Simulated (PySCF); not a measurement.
# C4H5FOSi at 4 levels of theory: results, times and hardware

C4H5FOSi (SMILES O=C1CC(F)=C[SiH2]1) has 12 atoms, and is taken here as neutral and with spin multiplicity 1. An NMR calculation at the PBE0/pcSseg-1 level (151 basis functions) needed 15 s in PySCF, on 1 thread of an Intel Xeon Platinum 8375C (Ice Lake). Every run below took under a minute.

Neighbour distances include: Si–C 1.86 to 1.95 Å, C–F 1.33 Å, C–O 1.20 Å, C–C 1.34 to 1.53 Å. NMR calculations, computed with PySCF 2.14.0 (with in-house routines). Settings: pcSseg-1 (151 functions); density fitting. Hardware for each run: 1 thread of an Intel Xeon Platinum 8375C (Ice Lake).

| Method | Mean C shielding (ppm) | Mean H shielding (ppm) | HOMO–LUMO gap (eV) | Wall time |
| --- | --- | --- | --- | --- |
| BLYP | 32.1 | 27.37 | 3.03 | 24 s |
| PBE | 37.8 | 27.11 | 2.98 | 25 s |
| PBE0 | 41.2 | 27.20 | 5.53 | 15 s |
| ωB97X-D | 40.6 | 27.37 | 9.26 | 18 s |

With matching settings and hardware, PBE0 took about 0.59 times as long as PBE. A ratio under one can come from fewer iterations or a quieter host.

Each time is the wall time of a single run on a shared host, where other jobs can slow it. The results hold for the settings shown, and need not be converged.
